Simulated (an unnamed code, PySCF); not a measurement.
# C7H9B: results and run times by method

C7H9B (SMILES CC1=CC=CC=CB1) has 17 atoms, and is taken here as neutral and with spin multiplicity 1. A run at the CCSD(T)/def2-SVP level (157 basis functions) took 57 s in the unnamed code, on 4 threads of an Arm Neoverse V1.

Neighbour distances: C–C 1.36 to 1.50 Å, B–C 1.52 to 1.53 Å, C–H 1.08 to 1.09 Å, B–H 1.18 Å. NMR calculations with field gradients, computed with PySCF 2.14.0 (with in-house routines). Settings: pcSseg-1 (181 functions); density fitting. Hardware for each run: 1 thread of an Arm Neoverse V2.

| Method | Mean C shielding (ppm) | Mean H shielding (ppm) | HOMO–LUMO gap (eV) | Notes |
| --- | --- | --- | --- | --- |
| BP86 | 45.7 | 25.54 | 3.39 | also a triplet excitation |
| PBE0 | 48.8 | 25.53 | 5.06 |  |

Another geometry was used too. Neighbour distances: C–C 1.38 to 1.51 Å, B–C 1.52 to 1.54 Å, C–H 1.09 to 1.10 Å, B–H 1.21 Å. Single points, computed with the unnamed code. Hardware for each run: 4 threads of an Arm Neoverse V1.

| Method | Basis | Energy (hartree) | Correlation energy (hartree) | Wall time | Notes |
| --- | --- | --- | --- | --- | --- |
| MP2 | def2-TZVPP (374 functions) | −296.29422 | −1.22338 | 16 s | 8 frozen orbitals |
| CCSD(T) | def2-SVP (157 functions) | −295.87447 | −1.12056 | 57 s | 8 frozen orbitals |

No ratio is drawn from the two times, since the runs differ in settings.

Neighbour distances: C–C 1.36 to 1.50 Å, B–C 1.52 to 1.53 Å, C–H 1.08 to 1.09 Å, B–H 1.18 Å. Single point, run with the unnamed code. Settings: def2-SVP (157 functions); no search from other starts. r²SCAN-D4 took 2.5 s on 4 threads of an Arm Neoverse V1. Result: energy −296.58207 hartree.

The CCSD(T)/def2-SVP run was launched with `dft run input.yaml --threads 4 --pin off --max-ram 7830MiB --events-out events.jsonl --progress --plain --runs-dir runs`.

Times are wall-clock times, each measured once on a shared host, where other jobs can slow it. The unnamed code was a development build of December 2026, and later builds may differ in speed. Unless noted, its times include a search for a lower state from other starts. Results belong to these settings; their convergence is not shown here.
